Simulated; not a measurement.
# Timings for SnH4OCl2: r²SCAN and PBE0

SnH4OCl2 has 8 atoms, and is taken here as neutral and with spin multiplicity 1. A geometry optimisation at the PBE0-D4/def2-SVP level (96 basis functions) finished in 64 s, on 2 threads of an Arm Neoverse V2.

Neighbour distances at the start: Sn–Cl 2.33 to 2.36 Å, Sn–H 1.71 to 1.73 Å, O–H 0.96 to 0.98 Å. No bond of normal length joins SnH2Cl2 and H2O, which come within 1.87 Å. Geometry optimisation, computed with an electronic-structure code. Settings: def2-SVP (96 functions); core potential. PBE0-D4 took 64 s on 2 threads of an Arm Neoverse V2. Result: energy −1211.67790 hartree, dipole 1.05 D.

Neighbour distances at the start: Sn–Cl 2.36 to 2.40 Å, Sn–H 1.69 to 1.70 Å, O–H 0.97 to 0.99 Å. No bond of normal length joins SnH2Cl2 and H2O, which come within 2.57 Å. Geometry optimisation, computed with an electronic-structure code. Settings: def2-SVP (96 functions); core potential. r²SCAN-D4 took 15 s on 4 threads of an Arm Neoverse V1. Result: energy −1212.03776 hartree, dipole 1.08 D.

The PBE0-D4 run was launched with `dft run input.yaml --threads 2 --pin off --max-ram 3072MiB --backend cpu --events-out ev --progress --plain --runs-dir out`.

Times are wall-clock times, each measured once on a host shared with other jobs, which makes it rough. The program was a development build of December 2026, and later builds may differ in speed. Unless noted, its times include a search for a lower state from other starts. The results hold for the settings shown, and need not be converged.
